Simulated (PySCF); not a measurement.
# CHNTm: results and run times by method

CHNTm has 4 atoms, and is taken here with a charge of +3 and with spin multiplicity 1. A run at the CAM-B3LYP level (66 basis functions) finished in 2.3 s in PySCF, on 2 threads of an Intel Xeon Platinum 8488C (Sapphire Rapids), building on an earlier run. Every run below took under ten seconds.

Neighbour distances: Tm–N 2.17 Å, C–N 1.17 Å, C–H 1.12 Å. Single points with forces, computed with PySCF 2.14.0. Settings: Tm lcecp-1-SVP with ECP58, N def2-SVP, C def2-SVP, H def2-SVP (66 functions); density fitting; 12 f electrons in the core, outside the multiplicity; started from an earlier run. Each one ran with 2 threads of an Intel Xeon Platinum 8488C (Sapphire Rapids).

| Method | Energy (hartree) | HOMO–LUMO gap (eV) | Wall time |
| --- | --- | --- | --- |
| CAM-B3LYP | −130.76188 | 9.60 | 2.3 s |
| ωB97X | −130.82991 | 12.28 | 2.2 s |

No cost ratio is given, because of a start from an earlier run.

The CAM-B3LYP run was launched with `OMP_NUM_THREADS=2 python run.py`.

Times are wall-clock times, each measured once on a shared host, where other jobs can slow it. The results hold for the settings shown, and need not be converged.
